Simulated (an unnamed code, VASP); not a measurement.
What PBE and HSE06 cost for CaSi15C15

The system is a supercell of composition CaSi15C15. A run at the HSE06 level (31 atoms, 1×1×1 shifted k mesh) finished in 4.1 min in VASP, with 1 MPI rank on an Intel Xeon. Every run below took under five minutes.

Cell: 31 atoms, edges of 7.586 Å, angles of 109.5°, 10.84 Å³ per atom. Single points with forces and stress, computed with VASP 6.6.1. Settings: plane waves to 520 eV with PAW (C, Ca_sv, Si); a 1×1×1 shifted k mesh; no spin polarisation.

Method  Gap (eV)  Pressure (GPa)  Largest force (eV/Å)  Wall time  Hardware                                                 Notes
LDA     1.57      −0.9            0.126                 49 s       1 MPI rank, Intel Xeon Platinum 8481C (Sapphire Rapids)  also fields on a grid
PBE     1.60      6.2             0.085                 64 s       1 MPI rank, Intel Xeon                                   symmetry off
HSE06   2.60      1.0             0.251                 4.1 min    1 MPI rank, Intel Xeon                                   PRECFOCK = Fast; symmetry off

No ratio to PBE is drawn for HSE06, since the runs differ in settings. The gap is 1.00 eV wider with HSE06 than with PBE. The time of HSE06 includes a first step with PBE, which took 63 s.

The cell is the same as above. Single points with forces, computed with the unnamed code. Settings: a 1×1×1 shifted k mesh; no spin polarisation. Hardware for each run: 8 threads of an Arm Neoverse V1.

Method  Basis                         Gap (eV)  Largest force (eV/Å)
PBE     PAW (an earlier set), 550 eV  1.61      0.044
r²SCAN  PAW (an earlier set), 500 eV  1.83      0.120

Each step of the HSE06 run was launched with:
    mpirun -np 1 vasp_std > vasp.out

Times are wall-clock times, each measured once on a host shared with other jobs, which makes it rough. Gaps lie between the cell's highest filled and lowest empty level on the k mesh. The 1×1×1 mesh is coarse, and a denser one would cost more. The results hold for the settings shown, and need not be converged.
